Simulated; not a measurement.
# CH4F2N2: results and run times by method

CH4F2N2 (SMILES NC(N)(F)F) has 9 atoms, and is taken here as neutral and with spin multiplicity 3, which need not be its ground state. A run at the PBE0/def2-TZVPD level (227 basis functions) took 47 s, on 1 thread of an Arm Neoverse V1.

Neighbour distances: C–F 1.37 Å, C–N 1.40 Å, N–H 1.02 Å. Single point, run with an electronic-structure code. Settings: def2-TZVPD (227 functions); unrestricted. PBE0 took 47 s on 1 thread of an Arm Neoverse V1. Result: energy −349.26305 hartree.

Another geometry was used too. Neighbour distances: C–F 1.38 Å, C–N 1.40 Å, N–H 1.01 Å. Single point with forces, run with an electronic-structure code. Settings: cc-pVTZ (206 functions); unrestricted; scalar-relativistic. RPBE took 14 s on 2 threads of an AMD EPYC 9B45 (Zen 5). Result: energy −349.80734 hartree, dipole 0.17 D.

The PBE0/def2-TZVPD run was launched with `dft run input.yaml --threads 1 --pin off --max-ram 2610MiB --events-out events.jsonl --progress --plain --runs-dir runs`.

Times are wall-clock times, each measured once on a shared host, where other jobs can slow it. The program was a development build of December 2026, and later builds may differ in speed. Unless noted, its times include a search for a lower state from other starts. The results hold for the settings shown, and need not be converged.
